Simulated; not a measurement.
# GeP2H2 at 2 levels of theory: results, times and hardware

GeP2H2 (SMILES [P-]=[Ge][PH2]) has 5 atoms, and is taken here with a charge of −1 and with spin multiplicity 2. A run at the r²SCAN-D4/def2-SVPD level (102 basis functions) needed 1.9 s, on 2 threads of an Intel Xeon 6975P-C (Granite Rapids). Every run below took under ten seconds.

Neighbour distances: Ge–P 2.17 to 2.45 Å, P–H 1.37 to 1.38 Å. Single points, computed with an electronic-structure code. Settings: unrestricted. Each one ran with 2 threads of an Intel Xeon 6975P-C (Granite Rapids).

| Method | Basis | Energy (hartree) | Wall time | Notes |
| --- | --- | --- | --- | --- |
| r²SCAN-D4 | def2-SVPD (102 functions) | −2760.41620 | 1.9 s | no search from other starts |
| HF | STO-3G (38 functions) | −2726.54981 | 0.85 s |  |

No ratio is drawn from the two times, since the runs differ in settings. The highest filled level lies above zero in at least one run, where the extra charge is then held only by the finite basis. ⟨S²⟩ of the unrestricted determinant reaches 1.47, against 0.75 for a pure spin state.

The r²SCAN-D4/def2-SVPD run was launched with `dft run input.yaml --threads 2 --pin off --max-ram 4350MiB --events-out events.jsonl --progress --plain --runs-dir runs`.

Each time is the wall time of a single run on a host shared with other jobs, which makes it rough. The times of the program are those of a development build of December 2026. Unless noted, its times include a search for a lower state from other starts. The results hold for the settings shown, and need not be converged.
